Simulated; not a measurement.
# Timings for Hf9Cu20O18: PBE and r²SCAN

The system is an interface cell of composition Hf9Cu20O18. A relaxation of the atoms at the r²SCAN+rVV10 level (47 atoms, 12×12×1 k mesh) needed 6.2 min, on one NVIDIA H100 GPU and 4 threads of an AMD EPYC 7R13 (Zen 3). Every run below took under ten minutes.

Starting cell: 47 atoms, edges of 9.443, 3.569 and 26.782 Å, angles of 90°, 90° and 100.9°. Relaxation of the atoms, run with an electronic-structure code. Settings: plane waves to 500 eV with PAW (an earlier set); a 12×12×1 k mesh; no spin polarisation. r²SCAN+rVV10 took 6.2 min on one NVIDIA H100 GPU and 4 threads of an AMD EPYC 7R13 (Zen 3). Result: no gap.

Another structure of this composition, at the start: 47 atoms, edges of 9.538, 3.605 and 26.951 Å, angles of 90°, 90° and 100.9°. Relaxation of the atoms, computed with an electronic-structure code. Settings: plane waves to 420 eV with PAW (an earlier set); a 10×10×1 k mesh; no spin polarisation. PBE took 77 s on one NVIDIA H100 GPU and 4 threads of an AMD EPYC 7R13 (Zen 3). Result: no gap.

Each time is the wall time of a single run on a host shared with other jobs, which makes it rough. Other jobs may have used the GPU too. The times of the program are those of a development build of December 2026. Results belong to these settings; their convergence is not shown here.
